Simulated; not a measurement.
# What PBE and r²SCAN cost for Si2Sb5Se

The system is a crystal of composition Si2Sb5Se. A run at the r²SCAN level (8 atoms, 12×12×2 k mesh) needed 1.8 min, on 1 thread of an Intel Xeon Platinum 8488C (Sapphire Rapids). Every run below took under five minutes.

Cell: 8 atoms, space group P3m1, edges of 4.182, 4.182 and 16.619 Å, angles of 90°, 90° and 120°, 31.47 Å³ per atom. Single points with forces and stress, computed with an electronic-structure code. Settings: no spin polarisation. Each one ran with 1 thread of an Intel Xeon Platinum 8488C (Sapphire Rapids).
- PBE (plane waves to 420 eV with PAW; 6×6×2 mesh): 19 s; no gap, pressure 0.0 GPa, largest force 0.150 eV/Å
- r²SCAN (plane waves to 500 eV with PAW; 12×12×2 mesh): 1.8 min; no gap, pressure −1.1 GPa, largest force 0.280 eV/Å

No ratio is drawn from the two times, since the runs differ in settings.

The r²SCAN run was launched with `dft run input.yaml --threads 1 --pin off --max-ram 2560MiB --backend cpu --events-out ev --progress --plain --runs-dir out`.

Times are wall-clock times, each measured once on a shared host, where other jobs can slow it. The program was a development build of December 2026, and later builds may differ in speed. The results hold for the settings shown, and need not be converged.
